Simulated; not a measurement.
C3H6BN: results and run times by method

C3H6BN (SMILES BNCC#C) has 11 atoms, and is taken here as neutral and with spin multiplicity 1. A run at the r²SCAN-D4/def2-SVP level (100 basis functions) finished in 1.8 s, on 2 threads of an Intel Xeon at 2.7 GHz.

Neighbour distances include: C–N 1.45 Å, C–C 1.20 to 1.45 Å, B–N 1.38 Å, N–H 1.01 Å. Single points, computed with an electronic-structure code. Each one ran with 2 threads of an Intel Xeon at 2.7 GHz.

Method     Basis                     Energy (hartree)  Wall time  Notes
r²SCAN-D4  def2-SVP (100 functions)  −197.20357        1.8 s      no search from other starts
HF         STO-3G (31 functions)     −193.76123        0.25 s

No ratio is drawn from the two times, since the runs differ in settings.

The r²SCAN-D4/def2-SVP run was launched with:
    dft run input.yaml --threads 2 --pin off --max-ram 4350MiB --events-out events.jsonl --progress --plain --runs-dir runs

Times are wall-clock times, each measured once on a host shared with other jobs, which makes it rough. The program was a development build of December 2026, and later builds may differ in speed. Unless noted, its times include a search for a lower state from other starts. Results belong to these settings; their convergence is not shown here.
